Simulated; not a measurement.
# Timings for InGa2: PBE, PBE0 and more

InGa2 has 3 atoms, and is taken here with a charge of −1 and with spin multiplicity 3, which need not be its ground state. A run at the PBE0-D4/def2-TZVPD level (164 basis functions) needed 12 s, on 4 threads of an Arm Neoverse V2.

Neighbour distances: In–Ga 2.82 Å, Ga–Ga 2.47 Å. Single points, computed with an electronic-structure code. Settings: def2-TZVPD (164 functions); unrestricted; no search from other starts; core potential. Each one ran with 4 threads of an Arm Neoverse V2.
- PBE-D4 (started from an earlier run): 4.9 s; energy −4039.33107 hartree
- r²SCAN-D4 (started from an earlier run): 28 s; energy −4039.94731 hartree
- PBE0-D4: 12 s; energy −4039.39378 hartree

No ratio to PBE-D4 is drawn for r²SCAN-D4 or PBE0-D4, because of different settings or a start from an earlier run. The highest filled level lies above zero in at least one run, where the extra charge is then held only by the finite basis.

The PBE0-D4 run was launched with `dft run in.yaml --threads 4 --pin off --events-out ev --progress --plain --max-ram 3916MiB`.

Times are wall-clock times, each measured once on a shared host, where other jobs can slow it. The times of the program are those of a development build of December 2026. The results hold for the settings shown, and need not be converged.
